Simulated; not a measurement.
# How long does r²SCAN take for TaIrSi?

The system is a crystal of composition TaIrSi. A relaxation of cell and atoms at the r²SCAN level (12 atoms, 4×6×3 k mesh) took 4.4 min, on 2 threads of an Arm Neoverse V2, building on an earlier run.

Starting cell: 12 atoms, space group Pnma, edges of 6.332, 3.757 and 7.211 Å, angles of 90°, 14.30 Å³ per atom. Relaxation of cell and atoms, run with an electronic-structure code. Further output: DOS, Bader charges, populations and fields on a grid. Settings: plane waves to 500 eV with PAW; a 4×6×3 k mesh; no spin polarisation; started from an earlier run. r²SCAN took 4.4 min on 2 threads of an Arm Neoverse V2. Result: relaxed volume 14.67 Å³/atom, no gap.

Starting cell: 12 atoms, space group Pnma, edges of 6.409, 3.785 and 7.282 Å, angles of 90°, 14.72 Å³ per atom. Relaxation of cell and atoms, computed with an electronic-structure code. Settings: plane waves to 420 eV with PAW; a 4×4×4 k mesh; no spin polarisation. PBE took 53 s on 1 thread of an Intel Xeon 6975P-C (Granite Rapids). Result: relaxed volume 14.93 Å³/atom, no gap.

The r²SCAN run was launched with `dft run input.yaml --threads 2 --pin off --max-ram 3584MiB --backend cpu --events-out ev --progress --plain --runs-dir out`.

Each time is the wall time of a single run on a shared host, where other jobs can slow it. The program was a development build of December 2026, and later builds may differ in speed. Results belong to these settings; their convergence is not shown here.
